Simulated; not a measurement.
# How long does PBE0 take for C2H7BO3Si?

C2H7BO3Si (SMILES OB1OCC[SiH2]O1) has 14 atoms, and is taken here as neutral and with spin multiplicity 3, which need not be its ground state. A run at the PBE0/def2-SVPD level (209 basis functions) took 29 s, on 4 threads of an Intel Xeon Platinum 8259CL (Cascade Lake).

Neighbour distances include: Si–O 1.69 Å, Si–C 1.89 Å, C–O 1.42 Å, B–O 1.37 to 1.39 Å. Single point, run with an electronic-structure code. Settings: def2-SVPD (209 functions); unrestricted. PBE0 took 29 s on 4 threads of an Intel Xeon Platinum 8259CL (Cascade Lake). Result: energy −619.57999 hartree.

Another geometry was used too. Neighbour distances include: Si–O 1.62 Å, Si–C 1.91 Å, C–O 1.42 Å, B–O 1.35 to 1.37 Å. Single point, computed with an electronic-structure code. Settings: def2-SVP (137 functions); unrestricted; no search from other starts. r²SCAN-D4 took 3.6 s on 4 threads of an Intel Xeon Platinum 8259CL (Cascade Lake). Result: energy −619.83984 hartree.

The PBE0/def2-SVPD run was launched with `dft run input.yaml --threads 4 --pin off --max-ram 7830MiB --events-out events.jsonl --progress --plain --runs-dir runs`.

Each time is the wall time of a single run on a host shared with other jobs, which makes it rough. The times of the program are those of a development build of December 2026. Unless noted, its times include a search for a lower state from other starts. Results belong to these settings; their convergence is not shown here.
